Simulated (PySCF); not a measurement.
# What BHandHLYP and PBE0 cost for CH10ClNSi3

CH10ClNSi3 (SMILES N[SiH2]C([SiH3])[SiH2]Cl) has 16 atoms, and is taken here as neutral and with spin multiplicity 1. An NMR calculation at the PBE0/pcSseg-1 level (180 basis functions) took 34 s in PySCF, on 1 thread of an Arm Neoverse V1.

Neighbour distances include: Si–Cl 2.02 Å, Si–N 1.72 Å, Si–C 1.89 to 1.91 Å, Si–H 1.46 to 1.48 Å. NMR calculations with field gradients, run with PySCF 2.14.0 (with in-house routines). Settings: pcSseg-1 (180 functions); density fitting.
- BHandHLYP: 22 s on 1 thread of an AMD EPYC 7B13 (Zen 3); mean C shielding 192.2 ppm, mean H shielding 28.83 ppm, HOMO–LUMO gap 9.75 eV
- PBE0 (also fields on a grid): 34 s on 1 thread of an Arm Neoverse V1; mean C shielding 191.8 ppm, mean H shielding 28.47 ppm, HOMO–LUMO gap 7.47 eV

No cost ratio is given, since the runs differ in hardware and settings.

Times are wall-clock times, each measured once on a shared host, where other jobs can slow it. The results hold for the settings shown, and need not be converged.
